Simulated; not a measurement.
# The cost of calculations on FeZn15Sn16P32

The system is a supercell of composition FeZn15Sn16P32 with a charge of −1 per cell. A run at the HSE06 level (64 atoms, 1×1×1 shifted k mesh) needed 88 s, on one NVIDIA GB200 GPU and 8 threads of an Arm Neoverse V2.

Cell: 64 atoms, edges of 11.244, 11.244 and 11.281 Å, angles of 90°, 22.28 Å³ per atom. Single points with forces, populations and analysis of states, run with an electronic-structure code. Settings: a 1×1×1 shifted k mesh; spin-polarised; symmetry off; total moment held. Each one ran with one NVIDIA GB200 GPU and 8 threads of an Arm Neoverse V2.
- r²SCAN (plane waves to 500 eV with PAW): 12 s; gap 0.30 eV, largest force 0.735 eV/Å, net moment 1.00 μB
- HSE06 (plane waves to 420 eV with PAW): 88 s; largest force 1.770 eV/Å

No ratio is drawn from the two times, since the runs differ in settings. At one k point in this cell, the results of HSE06 may be off. The forces show that the atoms are well away from equilibrium.

The HSE06 run was launched with `dft run in.yaml --threads 8 --pin off --max-ram 118750MiB --runs-dir r --events-out ev --progress --plain --backend cuda --devices 0, --max-vram 170GiB`.

Each time is the wall time of a single run on a shared host, where other jobs can slow it. Other jobs may have used the GPU too. The program was a development build of December 2026, and later builds may differ in speed. With spin, its times can include a search for a lower state. Gaps lie between the cell's highest filled and lowest empty level on the k mesh. Results belong to these settings; their convergence is not shown here.
